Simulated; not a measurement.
# Timings for Si2NH6O: LDA, CCSD(T) and more

Si2NH6O (SMILES O[SiH2]N[SiH2]) has 10 atoms, and is taken here as neutral and with spin multiplicity 2. A run at the CCSD(T)/def2-TZVPP level (230 basis functions) finished in 15 min, on 4 threads of an Arm Neoverse V2.

Neighbour distances include: Si–O 1.64 Å, Si–N 1.73 Å, Si–H 1.48 to 1.49 Å, O–H 0.96 Å. Single points, computed with an electronic-structure code. Settings: unrestricted. Hardware for each run: 4 threads of an Arm Neoverse V2.

| Method | Basis | Energy (hartree) | Correlation energy (hartree) | Dipole (D) | Wall time | Notes |
| --- | --- | --- | --- | --- | --- | --- |
| LDA | def2-TZVPP (230 functions) | −709.34863 | – | – | 1.4 s |  |
| revPBE-D4 | def2-TZVPP (230 functions) | −712.54941 | – | – | 2.7 s |  |
| B97M-V | def2-TZVPP (230 functions) | −712.51312 | – | – | 13 s |  |
| r²SCAN-D4 | def2-TZVPP (230 functions) | −712.57896 | – | 0.98 | 7.0 s | also forces |
| HSE06-D4 | def2-TZVPP (230 functions) | −712.29003 | – | – | 4.4 s |  |
| PBE0-D4 | def2-TZVPP (230 functions) | −712.31016 | – | – | 5.0 s |  |
| r²SCANh-D4 | def2-TZVPP (230 functions) | −712.56882 | – | – | 8.5 s |  |
| B2PLYP | def2-TZVPP (230 functions) | −712.36293 | – | – | 6.5 s | 12 frozen orbitals |
| MP2 | def2-QZVPP (434 functions) | −711.57967 | −0.73274 | – | 20 s | 12 frozen orbitals |
| RPA@PBE | def2-TZVPP (230 functions) | −711.92138 | −1.15814 | – | 6.0 s | 12 frozen orbitals |
| CCSD(T) | def2-TZVPP (230 functions) | −711.56797 | −0.74652 | – | 15 min | 12 frozen orbitals |

No ratio to LDA/def2-TZVPP is drawn for the higher levels, because of different settings or searches for a lower state.

The CCSD(T)/def2-TZVPP run was launched with `dft run in.yaml --threads 4 --pin off --events-out ev --progress --plain --max-ram 10444MiB`.

Times are wall-clock times, each measured once on a shared host, where other jobs can slow it. The program was a development build of December 2026, and later builds may differ in speed. Unless noted, its times include a search for a lower state from other starts. Results belong to these settings; their convergence is not shown here.
